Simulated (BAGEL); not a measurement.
# How long does B3LYP take for C2H3FSSi?

C2H3FSSi (SMILES F[SiH2]C=C=S) has 8 atoms, and is taken here as neutral and with spin multiplicity 1. A run at the B3LYP/cc-pVDZ level (93 basis functions) needed 29 s in BAGEL, on 1 thread of an AMD EPYC 7571.

Neighbour distances include: Si–F 1.61 Å, C–S 1.56 Å, Si–C 1.88 Å, C–C 1.29 Å. Single points, run with BAGEL 1.2.2. Settings: cc-pVDZ (93 functions); density fitting with qzvpp-jkfit. Each run used 1 thread of an AMD EPYC 7571.
- HF: 5.7 s; energy −863.40504 hartree, HOMO–LUMO gap 10.76 eV, dipole 2.82 D
- B3LYP: 29 s; energy −865.59472 hartree, HOMO–LUMO gap 4.25 eV, dipole 2.24 D
- PBE0: 28 s; energy −865.10711 hartree, HOMO–LUMO gap 4.66 eV, dipole 2.30 D

At the same numerical settings on the same kind of machine, PBE0 took about 4.9 times as long as HF.

The B3LYP run was launched with `BAGEL_NUM_THREADS=1 BAGEL input.json > input.out`.

Each time is the wall time of a single run on a shared host, where other jobs can slow it. Results belong to these settings; their convergence is not shown here.
